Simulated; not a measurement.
# What PBE and CCSD(T) cost for CAgOS

CAgOS has 4 atoms, and is taken here with a charge of +1 and with spin multiplicity 1. A run at the CCSD(T)/def2-TZVPPD level (184 basis functions) needed 34 s, on 4 threads of an Arm Neoverse N1.

Neighbour distances: Ag–O 2.24 Å, C–S 1.53 Å, C–O 1.18 Å. Single points, computed with an electronic-structure code. Settings: core potential. Hardware for each run: 4 threads of an Arm Neoverse N1.

| Method | Basis | Energy (hartree) | Correlation energy (hartree) | HOMO–LUMO gap (eV) | Wall time | Notes |
| --- | --- | --- | --- | --- | --- | --- |
| BLYP-D4 | def2-TZVPPD (184 functions) | −658.28461 | – | – | 2.4 s |  |
| PBE-D4 | def2-TZVPPD (184 functions) | −658.04465 | – | – | 2.4 s |  |
| B97M-V | def2-TZVPPD (184 functions) | −658.18987 | – | – | 8.0 s |  |
| r²SCAN-D4 | def2-TZVPPD (184 functions) | −658.28492 | – | – | 4.7 s |  |
| HSE06-D4 | def2-TZVPPD (184 functions) | −658.04259 | – | – | 2.9 s |  |
| PBE0-D4 | def2-TZVPPD (184 functions) | −658.05557 | – | 4.55 | 2.7 s |  |
| ωB97M-V | def2-TZVPPD (184 functions) | −658.21437 | – | – | 9.0 s |  |
| B2PLYP | def2-TZVPPD (184 functions) | −658.04185 | – | – | 5.5 s | 7 frozen orbitals |
| MP2 | def2-QZVPPD (296 functions) | −657.54992 | −1.29088 | – | 10 s | 7 frozen orbitals |
| CCSD(T) | def2-TZVPPD (184 functions) | −657.43947 | −1.19713 | – | 34 s | 7 frozen orbitals |

With matching settings and hardware, ωB97M-V/def2-TZVPPD took about 3.8 times as long as PBE-D4/def2-TZVPPD, B2PLYP/def2-TZVPPD about 2.3 times and CCSD(T)/def2-TZVPPD about 14 times. No ratio to PBE-D4/def2-TZVPPD is drawn for MP2/def2-QZVPPD, since the runs differ in settings.

The CCSD(T)/def2-TZVPPD run was launched with `dft run in.yaml --threads 4 --pin off --events-out ev --progress --plain --max-ram 9574MiB`.

Each time is the wall time of a single run on a shared host, where other jobs can slow it. The program was a development build of December 2026, and later builds may differ in speed. Unless noted, its times include a search for a lower state from other starts. The results hold for the settings shown, and need not be converged.
